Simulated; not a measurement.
# Timings for CuH8O4: PBE, PBE0 and more

CuH8O4 has 13 atoms, and is taken here with a charge of +1 and with spin multiplicity 3, which need not be its ground state. A run at the PBE0-D4/def2-TZVP level (217 basis functions) finished in 5.0 s, on 4 threads of an Intel Xeon 6975P-C (Granite Rapids).

Neighbour distances: Cu–O 1.96 Å, O–H 0.98 Å. Single points, run with an electronic-structure code. Settings: def2-TZVP (217 functions); unrestricted; no search from other starts. Hardware for each run: 4 threads of an Intel Xeon 6975P-C (Granite Rapids).

| Method | Energy (hartree) | Wall time | Notes |
| --- | --- | --- | --- |
| PBE-D4 | −1945.51525 | 2.0 s | started from an earlier run |
| CAM-B3LYP-D4 | −1946.09320 | 6.5 s | started from an earlier run |
| PBE0-D4 | −1945.51910 | 5.0 s |  |

No ratio to PBE-D4 is drawn for CAM-B3LYP-D4 or PBE0-D4, because of different settings or a start from an earlier run.

The PBE0-D4 run was launched with `dft run in.yaml --threads 4 --pin off --events-out ev --progress --plain --max-ram 8704MiB`.

Times are wall-clock times, each measured once on a host shared with other jobs, which makes it rough. The program was a development build of December 2026, and later builds may differ in speed. Results belong to these settings; their convergence is not shown here.
